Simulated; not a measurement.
Timings for C4H11O3Sb: PBE, CCSD(T) and more

C4H11O3Sb has 19 atoms, and is taken here as neutral and with spin multiplicity 1. A run at the CCSD(T)/def2-SVP level (168 basis functions) finished in 53 s, on 8 threads of an Intel Xeon Platinum 8375C (Ice Lake). Every run below took under a minute.

Neighbour distances include: Sb–O 1.97 to 2.00 Å, C–O 1.41 Å, C–C 1.51 to 1.52 Å, O–H 0.97 Å. Single points, computed with an electronic-structure code. Settings: core potential. Each one ran with 8 threads of an Intel Xeon Platinum 8375C (Ice Lake).

Method     Basis                     Energy (hartree)  Dipole (D)  Wall time  Notes
LDA        def2-TZVPP                −621.71140        1.93        3.2 s      also forces
PBE-D4     def2-TZVPP                −624.73615        1.80        4.1 s      also forces
B97M-V     def2-TZVPP                −625.11905        1.74        14 s       also forces
r²SCAN-D4  def2-TZVPP                −625.07215        1.85        6.1 s      also forces
B3LYP-D4   def2-TZVPP                −625.29851        1.89        9.1 s      also forces
PBE0-D4    def2-TZVPP                −624.76076        1.87        8.6 s      also forces
ωB97M-V    def2-TZVPP                −624.98632        1.86        16 s       also forces
PBE-QIDH   def2-TZVPP                −624.49555        –           12 s
MP2        def2-TZVPP                −623.68968        –           9.6 s
CCSD(T)    def2-SVP (168 functions)  −622.80206        –           53 s

At the same numerical settings on the same kind of machine, r²SCAN-D4/def2-TZVPP took about 1.5 times as long as PBE-D4/def2-TZVPP, and ωB97M-V/def2-TZVPP about 3.8 times. No ratio to PBE-D4/def2-TZVPP is drawn for PBE-QIDH/def2-TZVPP, MP2/def2-TZVPP or CCSD(T)/def2-SVP, since the runs differ in settings.

The CCSD(T)/def2-SVP run was launched with:
    dft run input.yaml --threads 8 --pin off --max-ram 18432MiB --backend cpu --events-out ev --progress --plain --runs-dir out

Times are wall-clock times, each measured once on a shared host, where other jobs can slow it. The program was a development build of December 2026, and later builds may differ in speed. Unless noted, its times include a search for a lower state from other starts. The results hold for the settings shown, and need not be converged.
